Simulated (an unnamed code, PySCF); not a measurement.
# The cost of calculations on C2H10B3N

C2H10B3N (SMILES BNBB(C)C) has 16 atoms, and is taken here as neutral and with spin multiplicity 1.

Neighbour distances include: B–N 1.40 to 1.43 Å, B–C 1.59 Å, B–B 1.66 Å, N–H 1.01 Å. Single points, computed with the unnamed code. Hardware for each run: 4 threads of an Arm Neoverse V1.
- r²SCAN-D4 (def2-SVP, 134 functions; no search from other starts): 1.6 s; energy −211.27998 hartree
- HF (STO-3G, 40 functions): 0.14 s; energy −207.58165 hartree

No ratio is drawn from the two times, since the runs differ in settings.

Neighbour distances include: B–N 1.40 to 1.43 Å, B–C 1.59 Å, B–B 1.66 Å, N–H 1.01 Å. NMR calculation with field gradients, computed with PySCF 2.14.0 (with in-house routines). Settings: pcSseg-1 (152 functions); density fitting; PBE0. Result: mean C shielding 167.9 ppm, mean H shielding 28.51 ppm, HOMO–LUMO gap 6.46 eV.

The r²SCAN-D4/def2-SVP run was launched with `dft run input.yaml --threads 4 --pin off --max-ram 7830MiB --events-out events.jsonl --progress --plain --runs-dir runs`.

Each time is the wall time of a single run on a host shared with other jobs, which makes it rough. The times of the unnamed code are those of a development build of December 2026. Unless noted, its times include a search for a lower state from other starts. Results belong to these settings; their convergence is not shown here.
